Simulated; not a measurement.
# The cost of calculations on C6H18SSn2

C6H18SSn2 has 27 atoms, and is taken here as neutral and with spin multiplicity 3, which need not be its ground state. A run at the PBE0-D4/def2-TZVP level (431 basis functions) took 63 s, on 4 threads of an Arm Neoverse V1.

Neighbour distances: Sn–S 2.45 Å, Sn–C 2.17 to 2.18 Å, C–H 1.11 Å. Single points, run with an electronic-structure code. Settings: def2-TZVP (431 functions); unrestricted; no search from other starts; core potential. Each run used 4 threads of an Arm Neoverse V1.

| Method | Energy (hartree) | Wall time | Notes |
| --- | --- | --- | --- |
| PBE-D4 | −1065.77684 | 25 s | started from an earlier run |
| r²SCAN-D4 | −1066.26293 | 53 s | started from an earlier run |
| PBE0-D4 | −1065.86384 | 63 s |  |

No ratio to PBE-D4 is drawn for r²SCAN-D4 or PBE0-D4, because of different settings or a start from an earlier run.

The PBE0-D4 run was launched with `dft run in.yaml --threads 4 --pin off --events-out ev --progress --plain --max-ram 6963MiB`.

Each time is the wall time of a single run on a host shared with other jobs, which makes it rough. The times of the program are those of a development build of December 2026. The results hold for the settings shown, and need not be converged.
